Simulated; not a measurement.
# How long does CCSD(T) take for CH3BeBr?

CH3BeBr has 6 atoms, and is taken here with a charge of +1 and with spin multiplicity 2. A run at the CCSD(T)/def2-TZVPP level (140 basis functions) needed 47 s, on 4 threads of an Arm Neoverse V1, building on an earlier run.

Neighbour distances: Be–Br 1.97 Å, Be–C 1.67 Å, C–H 1.09 to 1.10 Å. Single points, computed with an electronic-structure code. Settings: unrestricted. Each run used 4 threads of an Arm Neoverse V1.
- PBE-D4 (def2-TZVP, 116 functions; no search from other starts; started from an earlier run): 5.5 s; energy −2628.02973 hartree
- r²SCAN-D4 (def2-TZVP, 116 functions; no search from other starts; started from an earlier run): 8.0 s; energy −2628.45214 hartree
- PBE0-D4 (def2-TZVP, 116 functions): 17 s; energy −2628.12205 hartree
- CCSD(T) (def2-TZVPP, 140 functions; 10 frozen orbitals; no search from other starts; started from an earlier run): 47 s; energy −2626.91594 hartree, correlation energy −0.52964 hartree

No ratio to PBE-D4/def2-TZVP is drawn for r²SCAN-D4/def2-TZVP, PBE0-D4/def2-TZVP or CCSD(T)/def2-TZVPP, because of different settings or a start from an earlier run.

The CCSD(T)/def2-TZVPP run was launched with `dft run in.yaml --threads 4 --pin off --events-out ev --progress --plain --max-ram 3916MiB`.

Each time is the wall time of a single run on a shared host, where other jobs can slow it. The program was a development build of December 2026, and later builds may differ in speed. Unless noted, its times include a search for a lower state from other starts. Results belong to these settings; their convergence is not shown here.
